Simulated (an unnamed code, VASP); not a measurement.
# Timings for Cs2NaYI6: PBE and r²SCAN

The system is a crystal of composition Cs2NaYI6. A run at the r²SCAN level (10 atoms, 4×4×4 k mesh) finished in 14 min in VASP, with 1 MPI rank on an Intel Xeon Platinum 8259CL (Cascade Lake).

Cell: 10 atoms, space group Fm-3m, edges of 8.766 Å, angles of 60°, 47.63 Å³ per atom. Single point with forces and stress, computed with the unnamed code. Settings: plane waves to 420 eV with PAW; a 4×4×4 k mesh; no spin polarisation; PBE. Result: gap 3.17 eV, pressure 0.0 GPa, largest force 0.022 eV/Å.

Another cell: 10 atoms, space group Fm-3m, edges of 7.943 Å, angles of 60°, 35.44 Å³ per atom. Single point, computed with VASP 6.6.1. Settings: plane waves to 520 eV with PAW (Cs_sv, I, Na_pv, Y_sv); a 4×4×4 k mesh; no spin polarisation. r²SCAN took 14 min with 1 MPI rank on an Intel Xeon Platinum 8259CL (Cascade Lake). Result: gap 3.32 eV, pressure 8.1 GPa.

The time of r²SCAN includes a first step with PBE, which took 3.4 min.

Each step of the r²SCAN run was launched with `mpirun -np 1 vasp_std > vasp.out`.

Each time is the wall time of a single run on a host shared with other jobs, which makes it rough. Gaps are read on the k mesh, which can miss the band edges. Results belong to these settings; their convergence is not shown here.
